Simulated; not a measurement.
# What HF and r²SCAN cost for C4H4Cl2

C4H4Cl2 (SMILES ClCC#CCCl) has 10 atoms, and is taken here as neutral and with spin multiplicity 1. A run at the r²SCAN-D4/def2-SVP level (112 basis functions) finished in 1.6 s, on 2 threads of an Intel Xeon at 2.7 GHz. Every run below took under ten seconds.

Neighbour distances: C–Cl 1.80 Å, C–C 1.20 to 1.44 Å, C–H 1.09 Å. Single points, run with an electronic-structure code. Hardware for each run: 2 threads of an Intel Xeon at 2.7 GHz.

| Method | Basis | Energy (hartree) | Wall time | Notes |
| --- | --- | --- | --- | --- |
| r²SCAN-D4 | def2-SVP (112 functions) | −1074.59851 | 1.6 s | no search from other starts |
| HF | STO-3G (42 functions) | −1061.02301 | 0.29 s |  |

No ratio is drawn from the two times, since the runs differ in settings.

The r²SCAN-D4/def2-SVP run was launched with `dft run input.yaml --threads 2 --pin off --max-ram 4350MiB --events-out events.jsonl --progress --plain --runs-dir runs`.

Each time is the wall time of a single run on a shared host, where other jobs can slow it. The times of the program are those of a development build of December 2026. Unless noted, its times include a search for a lower state from other starts. The results hold for the settings shown, and need not be converged.
